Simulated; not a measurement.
# ZrSiNH4F3 at 4 levels of theory: results, times and hardware

ZrSiNH4F3 has 10 atoms, and is taken here with a charge of +1 and with spin multiplicity 2. A run at the CCSD(T)/def2-SVP level (125 basis functions) took 1.8 min, on 4 threads of an Arm Neoverse V1, building on an earlier run.

Neighbour distances include: Zr–Si 3.33 Å, Zr–F 1.90 to 1.91 Å, Zr–N 2.03 Å, Si–N 1.75 Å. Single points, computed with an electronic-structure code. Settings: unrestricted; no search from other starts; core potential. Hardware for each run: 4 threads of an Arm Neoverse V1.
- PBE-D4 (def2-TZVP, 225 functions; started from an earlier run): 4.6 s; energy −692.88175 hartree
- r²SCAN-D4 (def2-TZVP, 225 functions; started from an earlier run): 9.5 s; energy −693.20949 hartree
- PBE0-D4 (def2-TZVP, 225 functions): 8.0 s; energy −692.86836 hartree
- CCSD(T) (def2-SVP, 125 functions; 9 frozen orbitals; started from an earlier run): 1.8 min; energy −691.25848 hartree, correlation energy −1.10501 hartree

No ratio to PBE-D4/def2-TZVP is drawn for r²SCAN-D4/def2-TZVP, PBE0-D4/def2-TZVP or CCSD(T)/def2-SVP, because of different settings or a start from an earlier run.

The CCSD(T)/def2-SVP run was launched with `dft run in.yaml --threads 4 --pin off --events-out ev --progress --plain --max-ram 4787MiB`.

Times are wall-clock times, each measured once on a host shared with other jobs, which makes it rough. The program was a development build of December 2026, and later builds may differ in speed. The results hold for the settings shown, and need not be converged.
